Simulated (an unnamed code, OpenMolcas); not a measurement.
# AlNH4O at 15 levels of theory: results, times and hardware

AlNH4O has 7 atoms, and is taken here as neutral and with spin multiplicity 1. A run at the CCSD(T)/def2-TZVPP level (160 basis functions) took 16 s in the unnamed code, on 2 threads of an Arm Neoverse V2.

Neighbour distances include: Al–O 1.70 Å, Al–N 1.76 Å, Al–H 1.58 Å, O–H 0.95 Å. Single points, run with the unnamed code. Each one ran with 2 threads of an Arm Neoverse V2.

| Method | Basis | Energy (hartree) | Correlation energy (hartree) | HOMO–LUMO gap (eV) | Wall time | Notes |
| --- | --- | --- | --- | --- | --- | --- |
| LDA | def2-TZVPP (160 functions) | −372.90554 | – | – | 0.70 s |  |
| PBE-D4 | def2-TZVPP (160 functions) | −374.68475 | – | – | 1.2 s |  |
| B97M-V | def2-TZVPP (160 functions) | −374.88294 | – | – | 4.6 s |  |
| r²SCAN-D4 | def2-TZVPP (160 functions) | −374.87797 | – | – | 2.5 s |  |
| B3LYP-D4 | def2-TZVPP (160 functions) | −375.00753 | – | – | 1.6 s |  |
| PBE0-D4 | def2-TZVPP (160 functions) | −374.71154 | – | 7.55 | 1.6 s |  |
| ωB97M-V | def2-TZVPP (160 functions) | −374.90834 | – | – | 4.8 s |  |
| PBE-QIDH | def2-TZVPP (160 functions) | −374.60715 | – | – | 2.5 s | 7 frozen orbitals |
| MP2 | def2-QZVPP (304 functions) | −374.32319 | −0.58395 | – | 7.5 s | 7 frozen orbitals |
| RPA@PBE | def2-TZVPP (160 functions) | −374.55956 | −0.86905 | – | 3.1 s | 7 frozen orbitals |
| CCSD(T) | def2-TZVPP (160 functions) | −374.30418 | −0.57942 | – | 16 s | 7 frozen orbitals |

With matching settings and hardware, PBE-QIDH/def2-TZVPP took about 2.1 times as long as PBE-D4/def2-TZVPP, RPA@PBE/def2-TZVPP about 2.6 times and CCSD(T)/def2-TZVPP about 13 times. No ratio to PBE-D4/def2-TZVPP is drawn for MP2/def2-QZVPP, since the runs differ in settings.

Another geometry was used too. Neighbour distances include: Al–O 1.64 Å, Al–N 1.78 Å, Al–H 1.51 Å, O–H 0.95 Å. Single points, computed with OpenMolcas 26.06. Each run used 1 thread of an Arm Neoverse V2.

| Method | Basis | Energy (hartree) | Correlation energy (hartree) | HOMO–LUMO gap (eV) | Dipole (D) | Notes |
| --- | --- | --- | --- | --- | --- | --- |
| PBE | pcseg-2 (150 functions) | −374.68061 | – | 5.36 | 1.23 | also forces |
| HF | def2-SVP (66 functions) | −373.46375 | – | 14.13 | 1.37 | also forces |
| PBE0 | def2-SVP (66 functions) | −374.44633 | – | 7.76 | 1.46 | also forces |
| B2PLYP | def2-SVP (66 functions) | −374.46602 | – | – | – | 7 frozen orbitals |
| MP2 | aug-cc-pVDZ (109 functions) | −374.11880 | −0.45765 | – | – | 7 frozen orbitals |

The CCSD(T)/def2-TZVPP run was launched with `dft run in.yaml --threads 2 --pin off --events-out ev --progress --plain --max-ram 4352MiB`.

Each time is the wall time of a single run on a shared host, where other jobs can slow it. The times of the unnamed code are those of a development build of December 2026. Unless noted, its times include a search for a lower state from other starts. The results hold for the settings shown, and need not be converged.
